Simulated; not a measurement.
NH3SO: results and run times by method

NH3SO (SMILES N[SH]=O) has 6 atoms, and is taken here as neutral and with spin multiplicity 1. A run at the CCSD(T)/def2-TZVPP level (146 basis functions) needed 28 s, on 1 thread of an Arm Neoverse V2. Every run below took under a minute.

Neighbour distances: S–O 1.49 Å, N–S 1.71 Å, S–H 1.39 Å, N–H 1.02 Å. Single points, run with an electronic-structure code. Hardware for each run: 1 thread of an Arm Neoverse V2.

Method   Basis                       Energy (hartree)  Correlation energy (hartree)  HOMO–LUMO gap (eV)  Dipole (D)  Wall time  Notes
PBE0     def2-TZVPD (150 functions)  −529.72424        –                             6.77                2.70        3.6 s      also forces
CCSD(T)  def2-TZVPP (146 functions)  −529.29455        −0.69109                      –                   –           28 s       7 frozen orbitals

No ratio is drawn from the two times, since the runs differ in settings.

Another geometry was used too. Neighbour distances: S–O 1.46 Å, N–S 1.73 Å, S–H 1.43 Å, N–H 1.01 Å. Single point, run with an electronic-structure code. Settings: def2-SVP (61 functions); no search from other starts. r²SCAN-D4 took 1.4 s on 1 thread of an Arm Neoverse V2. Result: energy −529.57663 hartree.

The CCSD(T)/def2-TZVPP run was launched with:
    dft run input.yaml --threads 1 --pin off --max-ram 2610MiB --events-out events.jsonl --progress --plain --runs-dir runs

Each time is the wall time of a single run on a shared host, where other jobs can slow it. The program was a development build of December 2026, and later builds may differ in speed. Unless noted, its times include a search for a lower state from other starts. The results hold for the settings shown, and need not be converged.
